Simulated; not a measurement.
# Li3SeF: results and run times by method

The system is a crystal of composition Li3SeF. A run at the r²SCAN level (10 atoms, 6×6×6 k mesh) finished in 2.5 min, on 1 thread of an Arm Neoverse V2. Every run below took under five minutes.

Cell: 10 atoms, space group Pm-3m, edges of 5.652 Å, angles of 60°, 12.77 Å³ per atom. Single points with forces, stress, bands on a path, DOS, Bader charges, populations and fields on a grid, run with an electronic-structure code. Settings: a 6×6×6 k mesh; no spin polarisation. Hardware for each run: 1 thread of an Arm Neoverse V2.
- PBE (plane waves to 420 eV with PAW): 1.9 min; gap 3.74 eV, pressure 0.0 GPa
- PBEsol (plane waves to 420 eV with PAW): 1.9 min; gap 3.64 eV, pressure −1.7 GPa
- r²SCAN (plane waves to 500 eV with PAW): 2.5 min; gap 4.58 eV, pressure −1.3 GPa

No ratio to PBE is drawn for r²SCAN, since the runs differ in settings.

The r²SCAN run was launched with `dft run input.yaml --threads 1 --pin off --max-ram 2560MiB --backend cpu --events-out ev --progress --plain --runs-dir out`.

Times are wall-clock times, each measured once on a shared host, where other jobs can slow it. The program was a development build of December 2026, and later builds may differ in speed. Gaps are read on the k mesh, which can miss the band edges. The results hold for the settings shown, and need not be converged.
